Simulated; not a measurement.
# C3H6ClNO at 12 levels of theory: results, times and hardware

C3H6ClNO (SMILES COCC(=N)Cl) has 12 atoms, and is taken here as neutral and with spin multiplicity 1. A run at the CCSD(T)/def2-TZVPP level (281 basis functions) finished in 5.7 min, on 4 threads of an Arm Neoverse V2. Every run below took under ten minutes.

Neighbour distances include: C–Cl 1.74 Å, C–O 1.39 to 1.40 Å, C–N 1.25 Å, C–C 1.50 Å. Single points, run with an electronic-structure code. Each run used 4 threads of an Arm Neoverse V2.

| Method | Basis | Energy (hartree) | Correlation energy (hartree) | HOMO–LUMO gap (eV) | Dipole (D) | Wall time | Notes |
| --- | --- | --- | --- | --- | --- | --- | --- |
| LDA | def2-TZVPP (281 functions) | −704.63232 | – | 5.11 | – | 1.6 s |  |
| BLYP-D4 | def2-TZVPP (281 functions) | −708.12363 | – | 5.27 | – | 2.5 s |  |
| B97M-V | def2-TZVPP (281 functions) | −708.04136 | – | 6.07 | – | 11 s |  |
| r²SCAN-D4 | def2-TZVPP (281 functions) | −708.02360 | – | 5.77 | 3.90 | 6.0 s | also forces |
| HF | aug-cc-pVDZ (196 functions) | −705.91761 | – | – | 4.30 | 3.0 s | also forces |
| CAM-B3LYP-D4 | def2-TZVPP (281 functions) | −708.09797 | – | 10.63 | – | 4.2 s |  |
| HSE06-D4 | def2-TZVPP (281 functions) | −707.73949 | – | 7.15 | – | 4.2 s |  |
| PBE0-D4 | def2-TZVPP (281 functions) | −707.76066 | – | 7.94 | – | 3.7 s |  |
| PBE-QIDH | def2-TZVPP (281 functions) | −707.63143 | – | – | – | 7.5 s | 10 frozen orbitals |
| MP2 | def2-QZVPP (535 functions) | −707.22455 | −1.21173 | – | – | 31 s | 10 frozen orbitals |
| RPA@PBE | def2-TZVPP (281 functions) | −707.72662 | −1.80603 | – | – | 7.5 s | 10 frozen orbitals |
| CCSD(T) | def2-TZVPP (281 functions) | −707.21024 | −1.22154 | – | – | 5.7 min | 10 frozen orbitals |

With matching settings and hardware, PBE-QIDH/def2-TZVPP took about 4.8 times as long as LDA/def2-TZVPP, RPA@PBE/def2-TZVPP about 4.8 times and CCSD(T)/def2-TZVPP about 220 times. No ratio to LDA/def2-TZVPP is drawn for r²SCAN-D4/def2-TZVPP or MP2/def2-QZVPP, since the runs differ in settings.

The CCSD(T)/def2-TZVPP run was launched with `dft run in.yaml --threads 4 --pin off --events-out ev --progress --plain --max-ram 10444MiB`.

Times are wall-clock times, each measured once on a shared host, where other jobs can slow it. The program was a development build of December 2026, and later builds may differ in speed. Unless noted, its times include a search for a lower state from other starts. Results belong to these settings; their convergence is not shown here.
